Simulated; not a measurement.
# What BHLYP and PBE0 cost for SnGeNH6Br

SnGeNH6Br (SMILES [NH2][GeH]([Br])[SnH3]) has 10 atoms, and is taken here as neutral and with spin multiplicity 1. A geometry optimisation at the PBE0/def2-SVP level (134 basis functions) needed 53 s, on 2 threads of an Intel Xeon Platinum 8259CL (Cascade Lake).

Neighbour distances at the start include: Sn–Ge 2.59 Å, Ge–Br 2.31 Å, Ge–N 1.80 Å, Sn–H 1.68 to 1.82 Å. Geometry optimisations, computed with an electronic-structure code. Settings: def2-SVP (134 functions); core potential.

| Method | Energy (hartree) | Dipole (D) | Wall time | Hardware |
| --- | --- | --- | --- | --- |
| BHLYP-D4 | −4923.11877 | 1.96 | 68 s | 2 threads, AMD EPYC 7B13 (Zen 3) |
| PBE0 | −4922.62487 | 1.87 | 53 s | 2 threads, Intel Xeon Platinum 8259CL (Cascade Lake) |

No ratio is drawn from the two times, since the runs differ in hardware.

The PBE0 run was launched with `dft run input.yaml --threads 2 --pin off --max-ram 3072MiB --backend cpu --events-out ev --progress --plain --runs-dir out`.

Times are wall-clock times, each measured once on a host shared with other jobs, which makes it rough. The program was a development build of December 2026, and later builds may differ in speed. Unless noted, its times include a search for a lower state from other starts. Results belong to these settings; their convergence is not shown here.
